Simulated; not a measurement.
# How long does CCSD(T) take for CH8InNSiTe?

CH8InNSiTe has 13 atoms, and is taken here with a charge of +1 and with spin multiplicity 2. A run at the CCSD(T)/def2-TZVPP level (316 basis functions) took 2.7 min, on one NVIDIA H100 GPU and 2 threads of an AMD EPYC 7R13 (Zen 3).

Neighbour distances include: Si–Te 2.51 Å, In–Si 2.57 Å, In–N 2.01 Å, In–C 2.15 Å. Single points, computed with an electronic-structure code. Settings: unrestricted; core potential. Hardware for each run: one NVIDIA H100 GPU and 2 threads of an AMD EPYC 7R13 (Zen 3).

| Method | Basis | Energy (hartree) | Correlation energy (hartree) | Wall time | Notes |
| --- | --- | --- | --- | --- | --- |
| PBE-D4 | def2-TZVPP (316 functions) | −844.84716 | – | 27 s |  |
| r²SCAN-D4 | def2-TZVPP (316 functions) | −845.21161 | – | 26 s |  |
| B3LYP-D4 | def2-TZVPP (316 functions) | −845.31333 | – | 24 s |  |
| PBE0-D4 | def2-TZVPP (316 functions) | −844.89287 | – | 16 s |  |
| ωB97M-V | def2-TZVPP (316 functions) | −844.94373 | – | 16 s |  |
| B2PLYP | def2-TZVPP (316 functions) | −844.50787 | – | 15 s | 15 frozen orbitals |
| MP2 | def2-QZVPP (588 functions) | −843.54716 | −1.60377 | 19 s | 15 frozen orbitals |
| CCSD(T) | def2-TZVPP (316 functions) | −843.21212 | −1.28535 | 2.7 min | 15 frozen orbitals |

No ratio to PBE-D4/def2-TZVPP is drawn for the higher levels, because of different settings or searches for a lower state. The T1 diagnostic reaches 0.050, so coupled cluster is less dependable here than usual.

The CCSD(T)/def2-TZVPP run was launched with `dft run in.yaml --threads 2 --pin off --events-out ev --progress --plain --max-ram 32768MiB --backend cuda --devices 0, --max-vram 18GiB`.

Each time is the wall time of a single run on a shared host, where other jobs can slow it. Other jobs may have used the GPU too. The program was a development build of December 2026, and later builds may differ in speed. Unless noted, its times include a search for a lower state from other starts. Results belong to these settings; their convergence is not shown here.
